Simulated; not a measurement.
# Timings for C8H22N2NiS2: PBE, PBE0 and more

C8H22N2NiS2 has 35 atoms, and is taken here with a charge of +1 and with spin multiplicity 2. A run at the PBE0-D4/def2-TZVP level (561 basis functions) took 22 s, on one NVIDIA H100 GPU and 2 threads of an AMD EPYC 7R13 (Zen 3). Every run below took under a minute.

Neighbour distances include: Ni–S 2.19 Å, Ni–N 2.05 Å, C–S 1.83 Å, C–N 1.48 Å. Single points, computed with an electronic-structure code. Settings: def2-TZVP (561 functions); unrestricted; no search from other starts; density fitting. Hardware for each run: one NVIDIA H100 GPU and 2 threads of an AMD EPYC 7R13 (Zen 3).
- PBE-D4 (started from an earlier run): 13 s; energy −2731.23122 hartree
- revPBE-D4 (started from an earlier run): 7.5 s; energy −2732.08220 hartree
- B97M-V (started from an earlier run): 20 s; energy −2731.79132 hartree
- r²SCAN-D4 (started from an earlier run): 15 s; energy −2732.02668 hartree
- LC-ωPBE (started from an earlier run): 11 s; energy −2731.61758 hartree
- PBE0-D4: 22 s; energy −2731.30879 hartree

No ratio to PBE-D4 is drawn for the higher levels, because of different settings or a start from an earlier run.

The PBE0-D4 run was launched with `dft run in.yaml --threads 2 --pin off --events-out ev --progress --plain --max-ram 32768MiB --backend cuda --devices 0, --max-vram 18GiB`.

Each time is the wall time of a single run on a shared host, where other jobs can slow it. Other jobs may have used the GPU too. The times of the program are those of a development build of December 2026. Results belong to these settings; their convergence is not shown here.
